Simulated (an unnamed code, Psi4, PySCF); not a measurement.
# Timings for MgO: PBE, CCSD(T) and more

MgO (SMILES [O]=[Mg]) has 2 atoms, and is taken here as neutral and with spin multiplicity 1. A run at the CCSD(T)/aug-pcseg-3 level (136 basis functions) finished in 7.2 s in the unnamed code, on 1 thread of an Arm Neoverse V1.

Neighbour distances: Mg–O 1.73 Å. Single points, run with the unnamed code.

| Method | Basis | Energy (hartree) | Correlation energy (hartree) | HOMO–LUMO gap (eV) | Wall time | Hardware | Notes |
| --- | --- | --- | --- | --- | --- | --- | --- |
| BLYP | aug-cc-pVTZ (96 functions) | −275.27160 | – | 0.52 | 5.7 s | 1 thread, Arm Neoverse V2 |  |
| PBE | aug-cc-pVTZ (96 functions) | −275.06301 | – | 0.53 | 4.8 s | 1 thread, Arm Neoverse V2 |  |
| r²SCAN | aug-cc-pVTZ (96 functions) | −275.18952 | – | 0.80 | 10 s | 1 thread, Arm Neoverse V2 |  |
| HF | aug-cc-pVTZ (96 functions) | −274.38000 | – | 7.34 | 1.4 s | 1 thread, Arm Neoverse V2 |  |
| B3LYP | aug-cc-pVTZ (96 functions) | −275.27487 | – | 2.12 | 3.9 s | 1 thread, Arm Neoverse V2 |  |
| HSE06 | aug-cc-pVTZ (96 functions) | −275.05035 | – | 1.75 | 3.6 s | 1 thread, Arm Neoverse V2 |  |
| ωB97M-V | aug-cc-pVTZ (96 functions) | −275.21534 | – | 6.43 | 25 s | 1 thread, Arm Neoverse V2 |  |
| B2PLYP | aug-cc-pVTZ (96 functions) | −275.11726 | – | – | 5.1 s | 1 thread, Arm Neoverse V2 | 2 frozen orbitals |
| MP2 | aug-cc-pVTZ (96 functions) | −274.73909 | −0.35909 | – | 2.2 s | 1 thread, Arm Neoverse V2 | 2 frozen orbitals |
| RPA@PBE | aug-cc-pVTZ (96 functions) | −274.88243 | −0.52829 | – | 8.4 s | 1 thread, Arm Neoverse V2 | 2 frozen orbitals |
| CCSD(T) | aug-cc-pVTZ (96 functions) | −274.74189 | −0.36189 | – | 6.0 s | 1 thread, Arm Neoverse V2 | 2 frozen orbitals |
| CCSD(T) | aug-pcseg-3 (136 functions) | −274.81505 | −0.43405 | – | 7.2 s | 1 thread, Arm Neoverse V1 | 2 frozen orbitals |
| full CI | STO-3G (14 functions) | −270.90399 | – | – | 0.80 s | 1 thread, Intel Xeon Platinum 8488C (Sapphire Rapids) | 2 frozen orbitals |

At the same numerical settings on the same kind of machine, B2PLYP/aug-cc-pVTZ took about 1.4 times as long as HSE06/aug-cc-pVTZ. No ratio to HSE06/aug-cc-pVTZ is drawn for the other higher levels, because of different hardware or settings or searches for a lower state. MP2/aug-cc-pVTZ gives 99 % of the correlation energy of CCSD(T)/aug-cc-pVTZ.

The geometry is the same as above. Single points, run with PySCF 2.14.0. Settings: STO-3G (14 functions). Hardware for each run: 1 thread of an Arm Neoverse V1.

| Method | Energy (hartree) | Correlation energy (hartree) | HOMO–LUMO gap (eV) | Dipole (D) | Notes |
| --- | --- | --- | --- | --- | --- |
| PBE | −271.38001 | – | – | 4.73 |  |
| r²SCAN | −271.52409 | – | – | 4.98 |  |
| HF | −270.77104 | – | 11.17 | 5.13 |  |
| PBE0 | −271.40081 | – | 2.97 | 5.05 |  |
| B2PLYP | −271.37560 | – | – | – | 2 frozen orbitals |
| MP2 | −270.86567 | −0.09462 | – | – | 2 frozen orbitals |
| CISD | −270.89391 | −0.12287 | – | – | 2 frozen orbitals |
| CCSD(T) | −270.90223 | −0.13119 | – | – | 2 frozen orbitals |
| CCSDT(Q) | −270.90504 | −0.13399 | – | – | 2 frozen orbitals |

No ratio to PBE is drawn for the higher levels, because of a very short run. CCSDT(Q) lies 2.81 millihartree below CCSD(T).

Neighbour distances at the start: Mg–O 1.73 Å. Geometry optimisations, run with the unnamed code. Settings: def2-TZVPP (63 functions). Each run used 1 thread of an Intel Xeon at 2.5 GHz (Skylake/Cascade Lake).

| Method | Energy (hartree) | Correlation energy (hartree) | Dipole (D) | Wall time | Notes |
| --- | --- | --- | --- | --- | --- |
| PBE-D4 | −275.05949 | – | 6.94 | 20 s |  |
| r²SCAN-D4 | −275.18490 | – | 7.32 | 21 s |  |
| B3LYP-D4 | −275.27144 | – | 7.35 | 9.7 s |  |
| B2PLYP | −275.14996 | – | – | 33 s | 2 frozen orbitals |
| MP2 | −274.86220 | −0.48740 | – | 13 s | 2 frozen orbitals |

No ratio to PBE-D4 is drawn for the higher levels, because of different settings or possibly different numbers of steps. A busy host probably lengthened the run of PBE-D4.

Neighbour distances: Mg–O 1.73 Å. Single points, run with Psi4 1.11. Settings: aug-cc-pVTZ (96 functions).

| Method | Energy (hartree) | Correlation energy (hartree) | HOMO–LUMO gap (eV) | Dipole (D) | Hardware | Notes |
| --- | --- | --- | --- | --- | --- | --- |
| revPBE | −275.19598 | – | 0.53 | 7.03 | 1 thread, Intel Xeon at 2.5 GHz (Skylake/Cascade Lake) |  |
| M06-L | −275.22654 | – | 0.78 | 7.05 | 1 thread, Intel Xeon at 2.5 GHz (Skylake/Cascade Lake) |  |
| HF | −274.38000 | – | 7.34 | 9.05 | 1 thread, Intel Xeon at 2.5 GHz (Skylake/Cascade Lake) | also forces |
| ωB97M-V | −275.21534 | – | 6.43 | 8.08 | 1 thread, Intel Xeon at 2.5 GHz (Skylake/Cascade Lake) |  |
| B2PLYP | −275.11726 | – | – | – | 1 thread, Intel Xeon at 2.5 GHz (Skylake/Cascade Lake) | 2 frozen orbitals; density fitting for correlation |
| MP2 | −274.73909 | −0.35909 | – | – | 1 thread, Intel Xeon at 2.5 GHz (Skylake/Cascade Lake) | 2 frozen orbitals |
| MP3 | −274.69730 | −0.31730 | – | – | 1 thread, Intel Xeon at 2.5 GHz (Skylake/Cascade Lake) | 2 frozen orbitals |
| CCSD(T) | −274.74189 | −0.36189 | – | – | 1 thread, AMD EPYC 7R43 (Zen 3) | 2 frozen orbitals |

MP2 gives 99 % of the correlation energy of CCSD(T).

The CCSD(T)/aug-pcseg-3 run was launched with `dft run run.yaml --threads 1 --pin off --max-ram 3480MiB --events-out events.jsonl --progress --plain --runs-dir runs`.

Each time is the wall time of a single run on a shared host, where other jobs can slow it. The unnamed code was a development build of December 2026, and later builds may differ in speed. Unless noted, its times include a search for a lower state from other starts. Results belong to these settings; their convergence is not shown here.
